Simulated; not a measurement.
# What PBEsol and HSE06 cost for Li64MgO32

The system is a supercell of composition Li64MgO32 with a charge of −1 per cell. A run at the HSE06 level (97 atoms, 1×1×1 shifted k mesh) took 23 s, on one NVIDIA GB200 GPU and 8 threads of an Arm Neoverse V2.

Cell: 97 atoms, edges of 9.160 Å, angles of 90°, 7.92 Å³ per atom. Single point with forces, populations and analysis of states, computed with an electronic-structure code. Settings: plane waves to 420 eV with PAW; a 1×1×1 shifted k mesh; spin-polarised; symmetry off. HSE06 took 23 s on one NVIDIA GB200 GPU and 8 threads of an Arm Neoverse V2. Result: gap 0.69 eV, largest force 0.152 eV/Å, net moment 1.00 μB.

At one k point in this cell, the results of HSE06 may be off.

Starting cell: 97 atoms, edges of 9.160 Å, angles of 90°, 7.92 Å³ per atom. Its atoms' positions may differ from those above. Relaxation of the atoms, computed with an electronic-structure code. Further output: populations. Settings: plane waves to 420 eV with PAW; a 1×1×1 shifted k mesh; spin-polarised; symmetry off. PBEsol took 9.1 s on one NVIDIA GB200 GPU and 8 threads of an Arm Neoverse V2. Result: gap 0.29 eV, net moment 1.00 μB.

The HSE06 run was launched with `dft run in.yaml --threads 8 --pin off --max-ram 118750MiB --runs-dir r --events-out ev --progress --plain --backend cuda --devices 0, --max-vram 170GiB`.

Each time is the wall time of a single run on a shared host, where other jobs can slow it. Other jobs may have used the GPU too. The times of the program are those of a development build of December 2026. With spin, its times can include a search for a lower state. Gaps lie between the cell's highest filled and lowest empty level on the k mesh. Some runs may not have reached the lowest state. The results hold for the settings shown, and need not be converged.
